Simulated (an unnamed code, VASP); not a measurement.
# MgTl: results and run times by method

The system is a crystal of composition MgTl. A run at the HSE06-D3(BJ) level (2 atoms, 4×4×4 k mesh) needed 22 s in the unnamed code, on 2 threads of an Intel Xeon 6975P-C (Granite Rapids).

Cell: 2 atoms, space group Pm-3m, edges of 3.628 Å, angles of 90°, 23.88 Å³ per atom. Single points with forces and stress, run with the unnamed code. Settings: no spin polarisation.

| Method | Basis | k mesh | Gap (eV) | Pressure (GPa) | Wall time | Hardware | Notes |
| --- | --- | --- | --- | --- | --- | --- | --- |
| PBE | PAW, 420 eV | 6×6×6 | none | 2.3 | 1.9 s | 1 thread, Arm Neoverse V1 |  |
| r²SCAN | PAW, 500 eV | 4×4×4 | none | 0.7 | 1.4 s | 2 threads, Intel Xeon 6975P-C (Granite Rapids) | also bands on a path and fields on a grid |
| HSE06-D3(BJ) | PAW, 420 eV | 4×4×4 | none | −1.2 | 22 s | 2 threads, Intel Xeon 6975P-C (Granite Rapids) | also bands on a path and fields on a grid |
| r²SCANh-D4 | PAW, 500 eV | 4×4×4 | none | −0.3 | 6.9 s | 2 threads, Intel Xeon 6975P-C (Granite Rapids) |  |

No ratio to PBE is drawn for r²SCAN, HSE06-D3(BJ) or r²SCANh-D4, since the runs differ in hardware and settings.

The starting cell is the same as above. Relaxations of cell and atoms, run with VASP 6.6.1. Settings: no spin polarisation.

| Method | Basis | k mesh | Relaxed volume (Å³/atom) | Gap (eV) | Hardware |
| --- | --- | --- | --- | --- | --- |
| PBEsol | PAW (Mg, Tl_d), 600 eV | 14×14×14 | 23.60 | none | 1 MPI rank, Intel Xeon 6975P-C (Granite Rapids) |
| r²SCAN | PAW (Mg, Tl_d), 660 eV | 12×12×12 | 23.94 | none | 1 MPI rank, Intel Xeon |

The HSE06-D3(BJ) run was launched with `dft run input.yaml --threads 2 --pin off --max-ram 5632MiB --backend cpu --events-out ev --progress --plain --runs-dir out`.

Each time is the wall time of a single run on a shared host, where other jobs can slow it. The times of the unnamed code are those of a development build of December 2026. The results hold for the settings shown, and need not be converged.
